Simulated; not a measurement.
# How long does CCSD(T) take for AlSiSO?

AlSiSO (SMILES [O]1[Al]2[S+]=[Si]12) has 4 atoms, and is taken here with a charge of +1 and with spin multiplicity 3, which need not be its ground state. A run at the CCSD(T)/def2-TZVPP level (157 basis functions) took 2.1 min, on 1 thread of an AMD EPYC (Zen 3).

Neighbour distances include: Si–S 2.09 Å, Al–S 2.36 Å, Al–Si 2.58 Å, Si–O 1.62 Å. Single point, computed with an electronic-structure code. Settings: def2-TZVPP (157 functions); unrestricted. CCSD(T) (16 frozen orbitals) took 2.1 min on 1 thread of an AMD EPYC (Zen 3). Result: energy −1003.69395 hartree, correlation energy −0.55902 hartree.

Another geometry was used too. Neighbour distances include: Si–S 2.28 Å, Al–S 2.22 Å, Al–Si 2.63 Å, Si–O 1.63 Å. Single point, run with an electronic-structure code. Settings: def2-SVP (68 functions); unrestricted; no search from other starts. r²SCAN-D4 took 10 s on 1 thread of an AMD EPYC (Zen 3). Result: energy −1004.62902 hartree.

The CCSD(T)/def2-TZVPP run was launched with `dft run input.yaml --threads 1 --pin off --max-ram 2610MiB --events-out events.jsonl --progress --plain --runs-dir runs`.

Each time is the wall time of a single run on a host shared with other jobs, which makes it rough. The program was a development build of December 2026, and later builds may differ in speed. Unless noted, its times include a search for a lower state from other starts. The results hold for the settings shown, and need not be converged.
